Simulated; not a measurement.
C2H4CuF: results and run times by method

C2H4CuF has 8 atoms, and is taken here with a charge of +1 and with spin multiplicity 2. A run at the PBE0-D4/def2-TZVP level (162 basis functions) took 19 s, on 2 threads of an Arm Neoverse V1, building on an earlier run. Every run below took under five minutes.

Neighbour distances: Cu–F 1.76 Å, Cu–C 2.04 to 2.05 Å, C–C 1.38 Å, C–H 1.10 Å. Single points, run with an electronic-structure code. Settings: def2-TZVP (162 functions); unrestricted; no search from other starts; started from an earlier run. Each one ran with 2 threads of an Arm Neoverse V1.

Method     Energy (hartree)  Wall time
PBE-D4     −1818.28444       8.5 s
r²SCAN-D4  −1818.62847       1.7 min
PBE0-D4    −1818.28668       19 s

No ratio to PBE-D4 is drawn for r²SCAN-D4 or PBE0-D4, because of a start from an earlier run.

The PBE0-D4 run was launched with:
    dft run in.yaml --threads 2 --pin off --events-out ev --progress --plain --max-ram 4352MiB

Each time is the wall time of a single run on a host shared with other jobs, which makes it rough. The program was a development build of December 2026, and later builds may differ in speed. Results belong to these settings; their convergence is not shown here.
